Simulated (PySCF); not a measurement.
# C7H11BO2: results and run times by method

C7H11BO2 has 21 atoms, and is taken here as neutral and with spin multiplicity 1. An NMR calculation at the PBE0/pcSseg-1 level (225 basis functions) needed 45 s in PySCF, on 1 thread of an Arm Neoverse V2. Every run below took under five minutes.

Neighbour distances include: B–O 1.36 Å, C–C 1.33 to 1.90 Å, B–C 1.58 Å, O–H 0.96 Å. NMR calculations, computed with PySCF 2.14.0 (with in-house routines). Settings: pcSseg-1 (225 functions); density fitting. Each one ran with 1 thread of an Arm Neoverse V2.
- CAM-B3LYP: 59 s; mean C shielding 110.6 ppm, mean H shielding 28.35 ppm, HOMO–LUMO gap 9.95 eV
- PBE0 (continuum solvent, water): 45 s; mean C shielding 113.0 ppm, mean H shielding 27.93 ppm, HOMO–LUMO gap 7.47 eV

No cost ratio is given, since the runs differ in settings.

Times are wall-clock times, each measured once on a host shared with other jobs, which makes it rough. The results hold for the settings shown, and need not be converged.
